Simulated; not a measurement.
# Timings for Zn6Se6: PBE and r²SCAN

The system is an interface cell of composition Zn6Se6. A relaxation of the atoms and part of the cell at the r²SCAN level (12 atoms, 9×9×2 k mesh) needed 50 s, on 4 threads of an Intel Xeon 6975P-C (Granite Rapids). Every run below took under five minutes.

Starting cell: 12 atoms, edges of 4.006, 4.006 and 19.627 Å, angles of 90°, 90° and 120°. Relaxation of the atoms and part of the cell, computed with an electronic-structure code. Settings: plane waves to 500 eV with PAW (an earlier set); a 9×9×2 k mesh; no spin polarisation. r²SCAN took 50 s on 4 threads of an Intel Xeon 6975P-C (Granite Rapids). Result: gap 1.88 eV.

Another structure of this composition, at the start: 12 atoms, edges of 4.054, 4.054 and 19.858 Å, angles of 90°, 90° and 120°. Relaxation of the atoms and part of the cell, computed with an electronic-structure code. Further output: fields on a grid. Settings: plane waves to 600 eV with PAW (an earlier set); a 9×9×2 k mesh; no spin polarisation. PBE took 1.7 min on 4 threads of an Arm Neoverse V2. Result: gap 1.16 eV.

The r²SCAN run was launched with `dft run input.yaml --threads 4 --pin off --max-ram 10240MiB --backend cpu --events-out ev --progress --plain --runs-dir out`.

Times are wall-clock times, each measured once on a host shared with other jobs, which makes it rough. The times of the program are those of a development build of December 2026. Gaps lie between the cell's highest filled and lowest empty level on the k mesh. The results hold for the settings shown, and need not be converged.
